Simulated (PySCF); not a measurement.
# How long does PBE0 take for La2?

La2 has 2 atoms, and is taken here as neutral and with spin multiplicity 1. A run at the PBE0 level (64 basis functions) finished in 1.7 s in PySCF, on 2 threads of an Arm Neoverse V1, building on an earlier run. Every run below took under ten seconds.

Neighbour distances: La–La 2.92 Å. Single points with forces, run with PySCF 2.14.0. Settings: La def2-SVP with ECP46 (64 functions); density fitting; started from an earlier run. Each one ran with 2 threads of an Arm Neoverse V1.
- BP86: 1.9 s; energy −63.15880 hartree, HOMO–LUMO gap 0.49 eV
- PBE: 1.9 s; energy −63.06128 hartree, HOMO–LUMO gap 0.51 eV
- r²SCAN: 2.4 s; energy −63.03973 hartree, HOMO–LUMO gap 0.93 eV
- PBE0: 1.7 s; energy −63.01033 hartree, HOMO–LUMO gap 1.98 eV

No ratio to PBE is drawn for r²SCAN or PBE0, because of a start from an earlier run.

The PBE0 run was launched with `OMP_NUM_THREADS=2 python run.py`.

Each time is the wall time of a single run on a shared host, where other jobs can slow it. Results belong to these settings; their convergence is not shown here.
